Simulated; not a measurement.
# How long does CCSD(T) take for CH4FGaS?

CH4FGaS has 8 atoms, and is taken here as neutral and with spin multiplicity 1. A run at the CCSD(T)/def2-TZVPP level (208 basis functions) took 84 s, on 4 threads of an Arm Neoverse V1.

Neighbour distances include: Ga–S 2.77 Å, Ga–F 1.76 Å, Ga–C 1.95 Å, C–S 1.83 Å. Single points, computed with an electronic-structure code. Each run used 4 threads of an Arm Neoverse V1.

| Method | Basis | Energy (hartree) | Correlation energy (hartree) | HOMO–LUMO gap (eV) | Dipole (D) | Wall time | Notes |
| --- | --- | --- | --- | --- | --- | --- | --- |
| LDA | def2-TZVPP (208 functions) | −2458.09281 | – | 4.24 | – | 1.1 s |  |
| revPBE-D4 | def2-TZVPP (208 functions) | −2463.26882 | – | 4.39 | – | 1.8 s |  |
| B97M-V | def2-TZVPP (208 functions) | −2463.00586 | – | 4.73 | – | 8.5 s |  |
| r²SCAN-D4 | def2-TZVPP (208 functions) | −2463.41028 | – | 4.84 | 3.16 | 4.2 s | also forces |
| HSE06-D4 | def2-TZVPP (208 functions) | −2462.96382 | – | 5.51 | – | 4.3 s |  |
| LC-ωPBE | def2-TZVPP (208 functions) | −2463.07006 | – | 10.96 | – | 2.2 s |  |
| PBE0-D4 | def2-TZVPP (208 functions) | −2462.97859 | – | 6.27 | – | 2.5 s |  |
| PBE-QIDH | def2-TZVPP (208 functions) | −2462.53555 | – | – | – | 5.5 s | 16 frozen orbitals |
| MP2 | def2-QZVPP (393 functions) | −2461.71385 | −1.13373 | – | – | 17 s | 16 frozen orbitals |
| RPA@PBE | def2-TZVPP (208 functions) | −2461.78047 | −1.32922 | – | – | 4.0 s | 16 frozen orbitals |
| CCSD(T) | def2-TZVPP (208 functions) | −2461.41545 | −0.89389 | – | – | 84 s | 16 frozen orbitals |

With matching settings and hardware, PBE-QIDH/def2-TZVPP took about 5.2 times as long as LDA/def2-TZVPP, RPA@PBE/def2-TZVPP about 3.8 times and CCSD(T)/def2-TZVPP about 80 times. No ratio to LDA/def2-TZVPP is drawn for r²SCAN-D4/def2-TZVPP or MP2/def2-QZVPP, since the runs differ in settings.

The CCSD(T)/def2-TZVPP run was launched with `dft run in.yaml --threads 4 --pin off --events-out ev --progress --plain --max-ram 10444MiB`.

Each time is the wall time of a single run on a host shared with other jobs, which makes it rough. The times of the program are those of a development build of December 2026. Unless noted, its times include a search for a lower state from other starts. The results hold for the settings shown, and need not be converged.
